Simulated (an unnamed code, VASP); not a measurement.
# How long does B3LYP take for Mn3Si?

The system is a crystal of composition Mn3Si. A run at the B3LYP level (4 atoms, 4×4×4 k mesh) finished in 42 s in the unnamed code, on 2 threads of an AMD EPYC 9R45 (Zen 5).

Cell: 4 atoms, space group Fm-3m, edges of 4.046 Å, angles of 60°, 11.71 Å³ per atom. Single points with forces and stress, run with the unnamed code. Settings: spin-polarised.

| Method | Basis | k mesh | Gap (eV) | Pressure (GPa) | Net moment (μB) | Wall time | Hardware | Notes |
| --- | --- | --- | --- | --- | --- | --- | --- | --- |
| PBE | PAW, 420 eV | 8×8×8 | none | −8.1 | 1.01 | 3.6 s | 4 threads, Arm Neoverse V1 | also populations |
| PBEsol | PAW, 420 eV | 12×12×12 | none | −15.9 | 1.01 | 50 s | 1 thread, AMD EPYC (Zen 3) | also populations |
| r²SCAN-D4 | PAW, 500 eV | 8×8×8 | none | −9.1 | 1.00 | 25 s | 4 threads, Arm Neoverse V1 | started from an earlier run; also populations |
| HF | PAW, 420 eV | 4×4×4 | – | 79.2 | 8.03 | 66 s | 2 threads, AMD EPYC 9R14 (Zen 4) | also fields on a grid |
| B3LYP | PAW, 420 eV | 4×4×4 | none | −11.6 | 3.00 | 42 s | 2 threads, AMD EPYC 9R45 (Zen 5) |  |
| HSE06 | PAW, 420 eV | 4×4×4 | none | 17.8 | 7.02 | 3.7 min | 2 threads, AMD EPYC 9R45 (Zen 5) | also bands on a path |
| PBE0 | PAW, 420 eV | 4×4×4 | none | −13.4 | 3.00 | 1.8 min | 2 threads, Intel Xeon Platinum 8488C (Sapphire Rapids) |  |

No ratio to PBE is drawn for the higher levels, since the runs differ in hardware or settings.

The starting cell is the same as above. Relaxations of cell and atoms, computed with VASP 6.6.1. Further output: populations. Settings: spin-polarised. Each run used 1 MPI rank on an Intel Xeon.

| Method | Basis | k mesh | Relaxed volume (Å³/atom) | Gap (eV) | Net moment (μB) |
| --- | --- | --- | --- | --- | --- |
| LDA | PAW (Mn_pv, Si), 500 eV | 16×16×16 | 10.35 | none | 1.43 |
| r²SCAN | PAW (Mn_pv, Si), 600 eV | 10×10×10 | 10.81 | none | 2.67 |

The B3LYP run was launched with `dft run input.yaml --threads 2 --pin off --max-ram 5632MiB --backend cpu --events-out ev --progress --plain --runs-dir out`.

Each time is the wall time of a single run on a host shared with other jobs, which makes it rough. The unnamed code was a development build of December 2026, and later builds may differ in speed. With spin, its times can include a search for a lower state. The 4×4×4 mesh is coarse, and a denser one would cost more. Some runs may not have reached the lowest state. The results hold for the settings shown, and need not be converged.
